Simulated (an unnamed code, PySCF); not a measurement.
# How long does CCSD(T) take for Si3NH9O3?

Si3NH9O3 (SMILES N[SiH](O[SiH3])O[SiH2]O) has 16 atoms, and is taken here as neutral and with spin multiplicity 1. A run at the CCSD(T)/def2-SVP level (155 basis functions) needed 41 s in the unnamed code, on 4 threads of an Arm Neoverse V1.

Neighbour distances include: Si–O 1.64 to 1.67 Å, Si–N 1.75 Å, Si–H 1.48 to 1.49 Å, O–H 0.98 Å. Single points, run with the unnamed code. Hardware for each run: 4 threads of an Arm Neoverse V1.
- MP2 (def2-TZVPP, 376 functions; 19 frozen orbitals): 14 s; energy −1152.83297 hartree, correlation energy −1.29500 hartree
- CCSD(T) (def2-SVP, 155 functions; 19 frozen orbitals): 41 s; energy −1151.95502 hartree, correlation energy −1.10530 hartree

No ratio is drawn from the two times, since the runs differ in settings.

Another geometry was used too. Neighbour distances include: Si–O 1.61 to 1.63 Å, Si–N 1.72 Å, Si–H 1.45 to 1.47 Å, O–H 0.95 Å. NMR calculation with field gradients, run with PySCF 2.14.0 (with in-house routines). Settings: pcSseg-1 (185 functions); density fitting; PBE0. Result: mean H shielding 27.91 ppm, HOMO–LUMO gap 8.19 eV.

Another geometry was used too. Neighbour distances include: Si–O 1.61 to 1.62 Å, Si–N 1.72 Å, Si–H 1.45 to 1.47 Å, O–H 0.95 Å. Single point, run with the unnamed code. Settings: def2-SVP (155 functions); no search from other starts. r²SCAN-D4 took 2.7 s on 4 threads of an Arm Neoverse V1. Result: energy −1153.83806 hartree.

The CCSD(T)/def2-SVP run was launched with `dft run input.yaml --threads 4 --pin off --max-ram 7830MiB --events-out events.jsonl --progress --plain --runs-dir runs`.

Times are wall-clock times, each measured once on a host shared with other jobs, which makes it rough. The times of the unnamed code are those of a development build of December 2026. Unless noted, its times include a search for a lower state from other starts. Results belong to these settings; their convergence is not shown here.
